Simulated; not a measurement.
Timings for Ga3O3Cl3: PBE, RPA@PBE and more

Ga3O3Cl3 has 9 atoms, and is taken here as neutral and with spin multiplicity 1. A run at the RPA@PBE/def2-SVP level (192 basis functions) took 11 s, on 2 threads of an AMD EPYC 7R13 (Zen 3), building on an earlier run.

Neighbour distances: Ga–Cl 2.13 Å, Ga–O 1.80 Å. Single points, run with an electronic-structure code. Settings: no search from other starts.

Method     Basis                      Energy (hartree)  Correlation energy (hartree)  HOMO–LUMO gap (eV)  Wall time  Hardware                                            Notes
PBE-D4     def2-SVP (192 functions)   −7378.19536       –                             4.37                3.9 s      2 threads, AMD EPYC 7R13 (Zen 3)                    started from an earlier run
r²SCAN-D4  def2-TZVP (348 functions)  −7381.13088       –                             4.96                7.5 s      1 × NVIDIA H100 + 2 threads, AMD EPYC 7R13 (Zen 3)  started from an earlier run
HF         6-31G (147 functions)      −7372.06950       –                             12.73               4.1 s      2 threads, AMD EPYC 7R13 (Zen 3)
B3LYP-D4   6-31G (147 functions)      −7380.23761       –                             5.71                7.0 s      2 threads, AMD EPYC 7R13 (Zen 3)
PBE0-D4    def2-SVP (192 functions)   −7378.41480       –                             6.73                9.0 s      2 threads, AMD EPYC 7R13 (Zen 3)                    started from an earlier run
PBE-QIDH   def2-TZVP (348 functions)  −7378.61394       –                             –                   7.5 s      1 × NVIDIA H100 + 2 threads, AMD EPYC 7R13 (Zen 3)  45 frozen orbitals; started from an earlier run; also forces
MP2        def2-SVP (192 functions)   −7373.41578       −1.56356                      –                   9.5 s      2 threads, AMD EPYC 7R13 (Zen 3)                    45 frozen orbitals; started from an earlier run
RPA@PBE    def2-SVP (192 functions)   −7373.97696       −2.27439                      –                   11 s       2 threads, AMD EPYC 7R13 (Zen 3)                    45 frozen orbitals; started from an earlier run

On like hardware and at like settings, B3LYP-D4/6-31G took about 1.7 times as long as HF/6-31G. No ratio to HF/6-31G is drawn for the other higher levels, since the runs differ in hardware or settings.

The RPA@PBE/def2-SVP run was launched with:
    dft run in.yaml --threads 2 --pin off --events-out ev --progress --plain --max-ram 32768MiB --backend cpu

Times are wall-clock times, each measured once on a shared host, where other jobs can slow it. Other jobs may have used the GPU too. The program was a development build of December 2026, and later builds may differ in speed. Results belong to these settings; their convergence is not shown here.
